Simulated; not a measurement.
# P16: results and run times by method

The system is a sheet of composition P16. A run at the HSE06 level (16 atoms, 8×6×1 k mesh) needed 8.3 min, on 8 threads of an Intel Xeon 6975P-C (Granite Rapids). Every run below took under ten minutes.

Cell: 16 atoms, edges of 3.314, 4.376 and 59.496 Å, angles of 90°. Single points with analysis of states, run with an electronic-structure code. Settings: no spin polarisation. Each run used 8 threads of an Intel Xeon 6975P-C (Granite Rapids).
- PBE (plane waves to 420 eV with PAW; 12×9×1 mesh): 8.4 s; no gap
- r²SCAN (plane waves to 500 eV with PAW; 12×9×1 mesh; also fields on a grid): 20 s; no gap
- HSE06 (plane waves to 420 eV with PAW; 8×6×1 mesh): 8.3 min; gap 0.40 eV

No ratio to PBE is drawn for r²SCAN or HSE06, since the runs differ in settings.

The HSE06 run was launched with `dft run input.yaml --threads 8 --pin off --max-ram 24576MiB --backend cpu --events-out ev --progress --plain --runs-dir out`.

Each time is the wall time of a single run on a host shared with other jobs, which makes it rough. The times of the program are those of a development build of December 2026. Gaps are read on the k mesh, which can miss the band edges. The results hold for the settings shown, and need not be converged.
